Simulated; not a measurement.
# CHNTe: results and run times by method

CHNTe (SMILES [C-]#[N+][TeH]) has 4 atoms, and is taken here as neutral and with spin multiplicity 1. A run at the r²SCAN-D4/def2-SVP level (59 basis functions) needed 0.87 s, on 2 threads of an Arm Neoverse V1.

Neighbour distances: N–Te 1.99 Å, C–N 1.16 Å, Te–H 1.64 Å. Single points, run with an electronic-structure code. Each one ran with 2 threads of an Arm Neoverse V1.

| Method | Basis | Energy (hartree) | Wall time | Notes |
| --- | --- | --- | --- | --- |
| r²SCAN-D4 | def2-SVP (59 functions) | −361.37236 | 0.87 s | no search from other starts; core potential |
| HF | STO-3G (38 functions) | −6638.79078 | 0.20 s |  |

No ratio is drawn from the two times, since the runs differ in settings.

The r²SCAN-D4/def2-SVP run was launched with `dft run input.yaml --threads 2 --pin off --max-ram 4350MiB --events-out events.jsonl --progress --plain --runs-dir runs`.

Times are wall-clock times, each measured once on a host shared with other jobs, which makes it rough. The program was a development build of December 2026, and later builds may differ in speed. Unless noted, its times include a search for a lower state from other starts. The results hold for the settings shown, and need not be converged.
